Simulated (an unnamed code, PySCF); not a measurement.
# Timings for C7H8O: SVWN5 and ωB97X

C7H8O has 16 atoms, and is taken here with a charge of −1 and with spin multiplicity 2. A run at the ωB97X-D3(BJ)/ma-def2-SVP level (184 basis functions) took 36 s in PySCF, on 1 thread of an Arm Neoverse V2.

Neighbour distances: C–O 1.35 to 1.40 Å, C–C 1.39 to 1.40 Å, C–H 1.09 to 1.10 Å. Single point, computed with PySCF 2.14.0 (with in-house routines). Settings: ma-def2-SVP (184 functions); unrestricted; density fitting; continuum solvent, tetrahydrofuran. ωB97X-D3(BJ) took 36 s on 1 thread of an Arm Neoverse V2. Result: energy −346.70200 hartree.

Another geometry was used too. Neighbour distances: C–O 1.35 to 1.41 Å, C–C 1.38 to 1.39 Å, C–H 1.08 to 1.10 Å. Single point with forces, computed with the unnamed code. Settings: x2c-TZVPPall (360 functions); unrestricted; SVWN5. Result: energy −343.97354 hartree.

Times are wall-clock times, each measured once on a shared host, where other jobs can slow it. The unnamed code was a development build of December 2026. The results hold for the settings shown, and need not be converged.
